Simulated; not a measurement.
# Li15Nb16CO48 at 3 levels of theory: results, times and hardware

The system is a supercell of composition Li15Nb16CO48 with a charge of +1 per cell. A run at the HSE06 level (80 atoms, 1×1×1 k mesh) finished in 83 s, on 8 threads of an Intel Xeon Platinum 8375C (Ice Lake), building on an earlier run.

Cell: 80 atoms, edges of 11.101 Å, angles of 55.7°, 10.90 Å³ per atom. Single points with forces, run with an electronic-structure code. Settings: a 1×1×1 k mesh; no spin polarisation. Hardware for each run: 8 threads of an Intel Xeon Platinum 8375C (Ice Lake).

| Method | Basis | Gap (eV) | Largest force (eV/Å) | Wall time | Notes |
| --- | --- | --- | --- | --- | --- |
| PBE | PAW (an earlier set), 420 eV | 0.94 | 0.032 | 3.6 s | started from an earlier run |
| r²SCAN | PAW (an earlier set), 500 eV | 1.17 | 0.196 | 12 s |  |
| HSE06 | PAW (an earlier set), 420 eV | 1.99 | 0.609 | 83 s | started from an earlier run; also populations and analysis of states |

No ratio to PBE is drawn for r²SCAN or HSE06, since the runs differ in settings. From PBE to HSE06 the gap goes from 0.94 to 1.99 eV.

The HSE06 run was launched with `dft run input.yaml --threads 8 --pin off --max-ram 19783MiB --backend cpu --events-out ev --progress --plain --runs-dir out`.

Each time is the wall time of a single run on a shared host, where other jobs can slow it. The times of the program are those of a development build of December 2026. Gaps lie between the cell's highest filled and lowest empty level on the k mesh. The 1×1×1 mesh is coarse, and a denser one would cost more. The results hold for the settings shown, and need not be converged.
